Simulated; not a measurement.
# Timings for Ga16As15O: PBE, HSE06 and more

The system is a supercell of composition Ga16As15O with a charge of +1 per cell. A run at the HSE06 level (32 atoms, 1×1×1 shifted k mesh) needed 28 s, on one NVIDIA H100 GPU and 2 threads of an AMD EPYC 7R13 (Zen 3), building on an earlier run. Every run below took under a minute.

Cell: 32 atoms, edges of 9.812 Å, angles of 109.5°, 22.72 Å³ per atom. Single points with forces, run with an electronic-structure code. Settings: a 1×1×1 shifted k mesh; no spin polarisation. Each one ran with one NVIDIA H100 GPU and 2 threads of an AMD EPYC 7R13 (Zen 3).
- PBE (plane waves to 550 eV with PAW (an earlier set)): 11 s; gap 0.72 eV, largest force 0.012 eV/Å
- r²SCAN (plane waves to 500 eV with PAW (an earlier set)): 6.4 s; gap 1.00 eV, largest force 0.060 eV/Å
- HSE06 (plane waves to 420 eV with PAW (an earlier set); started from an earlier run; also populations and analysis of states): 28 s; gap 1.48 eV, largest force 0.037 eV/Å

No ratio to PBE is drawn for r²SCAN or HSE06, since the runs differ in settings. At one k point in this cell, the results of HSE06 may be off.

Each time is the wall time of a single run on a shared host, where other jobs can slow it. Other jobs may have used the GPU too. The program was a development build of December 2026, and later builds may differ in speed. Gaps lie between the cell's highest filled and lowest empty level on the k mesh. The 1×1×1 mesh is coarse, and a denser one would cost more. Results belong to these settings; their convergence is not shown here.
